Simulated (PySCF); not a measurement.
# The cost of calculations on C2H3N3

C2H3N3 (SMILES [CH]1N=CN[N-]1) has 8 atoms, and is taken here with a charge of −1 and with spin multiplicity 2. A run at the PBE0-D3(BJ)/ma-def2-TZVP level (193 basis functions) finished in 20 s in PySCF, on 1 thread of an Arm Neoverse V2. Every run below took under a minute.

Neighbour distances: N–N 1.41 Å, C–N 1.33 to 1.44 Å, N–H 1.01 Å, C–H 1.10 Å. Single points, run with PySCF 2.14.0 (with in-house routines). Settings: ma-def2-TZVP (193 functions); unrestricted; density fitting. Each one ran with 1 thread of an Arm Neoverse V2.
- PBE0-D3(BJ): 20 s; energy −242.03336 hartree
- ωB97X-D3(BJ): 22 s; energy −242.38112 hartree

The highest filled level lies above zero in at least one run, where the extra charge is then held only by the finite basis.

Times are wall-clock times, each measured once on a host shared with other jobs, which makes it rough. The results hold for the settings shown, and need not be converged.
